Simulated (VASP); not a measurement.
How long does r²SCAN take for CaO2?

The system is a crystal of composition CaO2. A run at the r²SCAN level (3 atoms, 11×11×11 k mesh) took 2.2 min in VASP, with 1 MPI rank on an AMD EPYC 7R13 (Zen 3).

Starting cell: 3 atoms, space group Fm-3m, edges of 3.642 Å, angles of 60°, 11.39 Å³ per atom. Relaxations of cell and atoms, computed with VASP 6.6.1. Settings: plane waves to 600 eV with PAW (Ca_sv, O); a 9×9×9 k mesh; no spin polarisation. Each one ran with 1 MPI rank on an Intel Xeon Platinum 8488C (Sapphire Rapids).

Method  Relaxed volume (Å³/atom)  Gap (eV)  Wall time
AM05    13.61                     none      1.8 min
PBE     14.18                     none      81 s

No ratio is drawn from the two times, because of possibly different numbers of steps.

Another cell: 3 atoms, space group Fm-3m, edges of 3.685 Å, angles of 60°, 11.80 Å³ per atom. Single point with fields on a grid, computed with VASP 6.6.1. Settings: plane waves to 660 eV with PAW (Ca_sv, O); an 11×11×11 k mesh; no spin polarisation. r²SCAN took 2.2 min with 1 MPI rank on an AMD EPYC 7R13 (Zen 3). Result: no gap, pressure 19.8 GPa.

The time of r²SCAN includes a first step with PBE, which took 26 s.

Each step of the r²SCAN run was launched with:
    mpirun -np 1 vasp_std > vasp.out

Times are wall-clock times, each measured once on a host shared with other jobs, which makes it rough. Results belong to these settings; their convergence is not shown here.
